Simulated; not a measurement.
# Timings for C5H9ClO2: r²SCAN, CCSD(T) and more

C5H9ClO2 (SMILES COC1OCCC1Cl) has 17 atoms, and is taken here as neutral and with spin multiplicity 1. A run at the CCSD(T)/def2-SVP level (161 basis functions) needed 99 s, on 2 threads of an Intel Xeon at 2.7 GHz.

Neighbour distances: C–Cl 1.79 Å, C–O 1.39 to 1.44 Å, C–C 1.53 Å, C–H 1.10 to 1.11 Å. Single points, run with an electronic-structure code. Each run used 2 threads of an Intel Xeon at 2.7 GHz.

| Method | Basis | Energy (hartree) | Correlation energy (hartree) | Wall time | Notes |
| --- | --- | --- | --- | --- | --- |
| MP2 | def2-TZVPP (385 functions) | −805.43692 | −1.50462 | 30 s | 12 frozen orbitals |
| CCSD(T) | def2-SVP (161 functions) | −804.68092 | −1.30242 | 99 s | 12 frozen orbitals |

No ratio is drawn from the two times, since the runs differ in settings.

Another geometry was used too. Neighbour distances: C–Cl 1.77 Å, C–O 1.40 to 1.42 Å, C–C 1.53 to 1.54 Å, C–H 1.09 to 1.10 Å. Single point, run with an electronic-structure code. Settings: def2-SVP (161 functions); no search from other starts. r²SCAN-D4 took 3.0 s on 2 threads of an Intel Xeon at 2.7 GHz. Result: energy −805.95562 hartree, HOMO–LUMO gap 6.74 eV.

The CCSD(T)/def2-SVP run was launched with `dft run input.yaml --threads 2 --pin off --max-ram 5220MiB --events-out events.jsonl --progress --plain --runs-dir runs`.

Times are wall-clock times, each measured once on a host shared with other jobs, which makes it rough. The program was a development build of December 2026, and later builds may differ in speed. Unless noted, its times include a search for a lower state from other starts. Results belong to these settings; their convergence is not shown here.
